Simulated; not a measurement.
C2H2S2 at 6 levels of theory: results, times and hardware

C2H2S2 has 6 atoms, and is taken here as neutral and with spin multiplicity 1. A run at the CCSD(T)/def2-TZVPP level (174 basis functions) needed 44 s, on 2 threads of an Arm Neoverse V1. Every run below took under a minute.

Neighbour distances: S–S 2.13 Å, C–S 1.62 Å, C–C 1.26 Å, S–H 1.34 to 1.36 Å. Single points, computed with an electronic-structure code. Settings: def2-TZVPP (174 functions). Hardware for each run: 2 threads of an Arm Neoverse V1.

Method     Energy (hartree)  Correlation energy (hartree)  HOMO–LUMO gap (eV)  Wall time  Notes
PBE-D4     −873.23507        –                             –                   1.9 s
r²SCAN-D4  −873.56387        –                             –                   4.2 s
B3LYP-D4   −873.70822        –                             –                   3.0 s
PBE0-D4    −873.29054        –                             4.40                2.8 s
ωB97M-V    −873.58639        –                             –                   10 s
CCSD(T)    −872.53935        −0.72672                      –                   44 s       12 frozen orbitals

At the same numerical settings on the same kind of machine, r²SCAN-D4 took about 2.2 times as long as PBE-D4, ωB97M-V about 5.3 times and CCSD(T) about 23 times.

The CCSD(T) run was launched with:
    dft run in.yaml --threads 2 --pin off --events-out ev --progress --plain --max-ram 4352MiB

Times are wall-clock times, each measured once on a shared host, where other jobs can slow it. The times of the program are those of a development build of December 2026. Unless noted, its times include a search for a lower state from other starts. Results belong to these settings; their convergence is not shown here.
